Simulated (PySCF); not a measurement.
# CH12OSi4 at 2 levels of theory: results, times and hardware

CH12OSi4 (SMILES [SiH3]OC([SiH3])[SiH2][SiH3]) has 18 atoms, and is taken here as neutral and with spin multiplicity 1. A run at the B3LYP/def2-SVP level (160 basis functions) took 29 s in PySCF, on 1 thread of an Intel Xeon at 2.5 GHz.

Neighbour distances include: Si–Si 2.31 Å, Si–O 1.61 Å, Si–C 1.91 Å, C–O 1.43 Å. NMR calculation, run with PySCF 2.14.0 (with in-house routines). Settings: pcSseg-1 (190 functions); density fitting; continuum solvent, dimethylsulfoxide. B97-2 took 78 s on 1 thread of an Intel Xeon at 2.5 GHz. Result: mean C shielding 131.2 ppm, mean H shielding 27.85 ppm, HOMO–LUMO gap 6.97 eV.

The geometry is the same as above. Single point, run with PySCF 2.14.0 (with in-house routines). Settings: def2-SVP (160 functions); density fitting; continuum solvent, dimethylsulfoxide. B3LYP took 29 s on 1 thread of an Intel Xeon at 2.5 GHz. Result: energy −1278.13761 hartree, HOMO–LUMO gap 6.90 eV, dipole 1.31 D.

Each time is the wall time of a single run on a shared host, where other jobs can slow it. The results hold for the settings shown, and need not be converged.
